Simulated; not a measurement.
# Cd2Se2 at 3 levels of theory: results, times and hardware

Cd2Se2 has 4 atoms, and is taken here as neutral and with spin multiplicity 3, which need not be its ground state. A run at the PBE0-D4/def2-TZVP level (176 basis functions) took 8.0 s, on 4 threads of an Arm Neoverse V2. Every run below took under ten seconds.

Neighbour distances: Cd–Cd 2.83 Å, Cd–Se 2.84 Å, Se–Se 2.23 Å. Single points, run with an electronic-structure code. Settings: def2-TZVP (176 functions); unrestricted; no search from other starts; core potential. Each run used 4 threads of an Arm Neoverse V2.
- PBE-D4 (started from an earlier run): 3.9 s; energy −5138.00509 hartree
- r²SCAN-D4 (started from an earlier run): 9.5 s; energy −5138.79479 hartree
- PBE0-D4: 8.0 s; energy −5138.12349 hartree

No ratio to PBE-D4 is drawn for r²SCAN-D4 or PBE0-D4, because of different settings or a start from an earlier run.

The PBE0-D4 run was launched with `dft run in.yaml --threads 4 --pin off --events-out ev --progress --plain --max-ram 4787MiB`.

Times are wall-clock times, each measured once on a host shared with other jobs, which makes it rough. The program was a development build of December 2026, and later builds may differ in speed. The results hold for the settings shown, and need not be converged.
